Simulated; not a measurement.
# K7Ta8AlO24 at 2 levels of theory: results, times and hardware

The system is a supercell of composition K7Ta8AlO24 with a charge of +1 per cell. A run at the HSE06 level (40 atoms, 1×1×1 shifted k mesh) needed 2.7 min, on 7 threads of an Arm Neoverse V2. Every run below took under five minutes.

Cell: 40 atoms, edges of 7.971 Å, angles of 90°, 12.66 Å³ per atom. Single point with forces, populations and analysis of states, computed with an electronic-structure code. Settings: plane waves to 420 eV with PAW; a 1×1×1 shifted k mesh; spin-polarised; symmetry off. HSE06 took 2.7 min on 7 threads of an Arm Neoverse V2. Result: gap 1.90 eV, largest force 0.249 eV/Å, net moment 1.00 μB.

Starting cell: 40 atoms, edges of 7.971 Å, angles of 90°, 12.66 Å³ per atom. Its atoms' positions may differ from those above. Relaxation of the atoms, run with an electronic-structure code. Further output: populations. Settings: plane waves to 420 eV with PAW; a 1×1×1 shifted k mesh; spin-polarised; symmetry off. PBEsol took 88 s on 7 threads of an Arm Neoverse V2. Result: gap 0.86 eV, net moment 1.00 μB.

The HSE06 run was launched with `dft run in.yaml --threads 7 --pin off --max-ram 13300MiB --runs-dir r --events-out ev --progress --plain`.

Each time is the wall time of a single run on a host shared with other jobs, which makes it rough. The program was a development build of December 2026, and later builds may differ in speed. With spin, its times can include a search for a lower state. Gaps lie between the cell's highest filled and lowest empty level on the k mesh. The 1×1×1 mesh is coarse, and a denser one would cost more. The results hold for the settings shown, and need not be converged.
